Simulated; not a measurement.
# What r²SCAN and CCSD(T) cost for C5H5NSe

C5H5NSe (SMILES N#CC1=CC[Se]C1) has 12 atoms, and is taken here as neutral and with spin multiplicity 1. A run at the CCSD(T)/def2-SVP level (141 basis functions) took 41 s, on 4 threads of an Arm Neoverse V1.

Neighbour distances: C–Se 1.98 to 1.99 Å, C–N 1.16 Å, C–C 1.35 to 1.51 Å, C–H 1.09 to 1.10 Å. Single points, run with an electronic-structure code. Each one ran with 4 threads of an Arm Neoverse V1.
- MP2 (def2-TZVPP, 304 functions; 15 frozen orbitals): 15 s; energy −2647.85833 hartree, correlation energy −1.25364 hartree
- CCSD(T) (def2-SVP, 141 functions; 15 frozen orbitals): 41 s; energy −2647.15221 hartree, correlation energy −1.12431 hartree

No cost ratio is given, since the runs differ in settings.

Another geometry was used too. Neighbour distances: C–Se 1.98 Å, C–N 1.15 Å, C–C 1.33 to 1.50 Å, C–H 1.08 to 1.09 Å. Single point, computed with an electronic-structure code. Settings: def2-SVP (141 functions); no search from other starts. r²SCAN-D4 took 2.1 s on 4 threads of an Arm Neoverse V1. Result: energy −2649.18020 hartree.

The CCSD(T)/def2-SVP run was launched with `dft run input.yaml --threads 4 --pin off --max-ram 7830MiB --events-out events.jsonl --progress --plain --runs-dir runs`.

Times are wall-clock times, each measured once on a shared host, where other jobs can slow it. The program was a development build of December 2026, and later builds may differ in speed. Unless noted, its times include a search for a lower state from other starts. Results belong to these settings; their convergence is not shown here.
